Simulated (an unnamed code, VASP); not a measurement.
# What r²SCAN cost for C16H

The system is a supercell of composition C16H. A relaxation of the atoms at the r²SCAN level (17 atoms, 3×3×3 k mesh) took 1.7 min in the unnamed code, on 2 threads of an AMD EPYC 7B13 (Zen 3).

Starting cell: 17 atoms, edges of 5.049 Å, angles of 60°, 5.35 Å³ per atom. Relaxation of the atoms, run with the unnamed code. Settings: plane waves to 500 eV with PAW; a 3×3×3 k mesh; spin-polarised. r²SCAN took 1.7 min on 2 threads of an AMD EPYC 7B13 (Zen 3). Result: no gap, net moment 0.93 μB.

Another structure of this composition, at the start: 17 atoms, edges of 4.933, 4.933 and 9.036 Å, angles of 74.2°, 74.2° and 60°, 10.63 Å³ per atom. Relaxation of the atoms, run with VASP 6.6.1. Settings: plane waves to 520 eV with PAW (C, H); a 1×1×1 k mesh; no spin polarisation; PBE. Result: no gap.

The r²SCAN run was launched with `dft run input.yaml --threads 2 --pin off --max-ram 5120MiB --backend cpu --events-out ev --progress --plain --runs-dir out`.

Each time is the wall time of a single run on a host shared with other jobs, which makes it rough. The unnamed code was a development build of December 2026, and later builds may differ in speed. The 1×1×1 and 3×3×3 meshes are coarse, and a denser one would cost more. The results hold for the settings shown, and need not be converged.
